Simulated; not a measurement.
# C4H6BNO: results and run times by method

C4H6BNO (SMILES Bc1cc(N)co1) has 13 atoms, and is taken here as neutral and with spin multiplicity 1. A run at the CCSD(T)/def2-SVP level (128 basis functions) finished in 26 s, on 2 threads of an Intel Xeon at 2.7 GHz. Every run below took under a minute.

Neighbour distances include: C–O 1.35 to 1.39 Å, C–N 1.39 Å, C–C 1.40 to 1.42 Å, B–C 1.51 Å. Single points, run with an electronic-structure code. Each one ran with 2 threads of an Intel Xeon at 2.7 GHz.
- MP2 (def2-TZVPP, 301 functions; 7 frozen orbitals): 12 s; energy −310.20658 hartree, correlation energy −1.17687 hartree
- CCSD(T) (def2-SVP, 128 functions; 7 frozen orbitals): 26 s; energy −309.71747 hartree, correlation energy −1.03848 hartree

No ratio is drawn from the two times, since the runs differ in settings.

Another geometry was used too. Neighbour distances include: C–O 1.33 to 1.36 Å, C–N 1.38 Å, C–C 1.38 to 1.41 Å, B–C 1.52 Å. Single point, computed with an electronic-structure code. Settings: def2-SVP (128 functions); no search from other starts. r²SCAN-D4 took 2.2 s on 2 threads of an Intel Xeon at 2.7 GHz. Result: energy −310.41657 hartree, HOMO–LUMO gap 2.93 eV.

The CCSD(T)/def2-SVP run was launched with `dft run input.yaml --threads 2 --pin off --max-ram 5220MiB --events-out events.jsonl --progress --plain --runs-dir runs`.

Each time is the wall time of a single run on a host shared with other jobs, which makes it rough. The program was a development build of December 2026, and later builds may differ in speed. Unless noted, its times include a search for a lower state from other starts. Results belong to these settings; their convergence is not shown here.
